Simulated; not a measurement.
# The cost of calculations on C5H4O4

C5H4O4 (SMILES COC1=CC(=O)OC1=O) has 13 atoms, and is taken here as neutral and with spin multiplicity 1. A run at the r²SCAN-D4/def2-SVP level (146 basis functions) took 2.8 s, on 4 threads of an Arm Neoverse V1. Every run below took under ten seconds.

Neighbour distances: C–O 1.19 to 1.42 Å, C–C 1.35 to 1.52 Å, C–H 1.07 to 1.09 Å. Single points, run with an electronic-structure code. Each run used 4 threads of an Arm Neoverse V1.

| Method | Basis | Energy (hartree) | Wall time | Notes |
| --- | --- | --- | --- | --- |
| r²SCAN-D4 | def2-SVP (146 functions) | −493.20468 | 2.8 s | no search from other starts |
| HF | STO-3G (49 functions) | −484.68279 | 0.24 s |  |

No cost ratio is given, since the runs differ in settings.

The r²SCAN-D4/def2-SVP run was launched with `dft run input.yaml --threads 4 --pin off --max-ram 7830MiB --events-out events.jsonl --progress --plain --runs-dir runs`.

Times are wall-clock times, each measured once on a shared host, where other jobs can slow it. The times of the program are those of a development build of December 2026. Unless noted, its times include a search for a lower state from other starts. The results hold for the settings shown, and need not be converged.
